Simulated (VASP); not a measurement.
# What PBE and r²SCAN cost for ThBC

The system is a periodic cell of composition ThBC. A run at the r²SCAN level (24 atoms, 6×6×1 k mesh) took 77 min in VASP, with 1 MPI rank on an Intel Xeon.

Cell: 24 atoms, space group P4_122, edges of 3.803, 3.803 and 25.526 Å, angles of 90°, 15.38 Å³ per atom. Single point with forces and stress, computed with VASP 6.6.1. Settings: plane waves to 600 eV with PAW (B, C, Th); a 6×6×1 k mesh; no spin polarisation. PBE took 13 min with 1 MPI rank on an AMD EPYC (Zen 5). Result: no gap, pressure −2.3 GPa, largest force 0.021 eV/Å.

Another cell: 24 atoms, space group P4_122, edges of 3.778, 3.778 and 25.350 Å, angles of 90°, 15.08 Å³ per atom. Single point with forces and stress, computed with VASP 6.6.1. Settings: plane waves to 800 eV with PAW (B, C, Th); a 6×6×1 k mesh; no spin polarisation. r²SCAN took 77 min with 1 MPI rank on an Intel Xeon. Result: no gap, pressure 0.7 GPa, largest force 0.185 eV/Å.

The time of r²SCAN includes a first step with PBE, which took 24 min.

Each step of the r²SCAN run was launched with `mpirun -np 1 vasp_std > vasp.out`.

Times are wall-clock times, each measured once on a shared host, where other jobs can slow it. The results hold for the settings shown, and need not be converged.
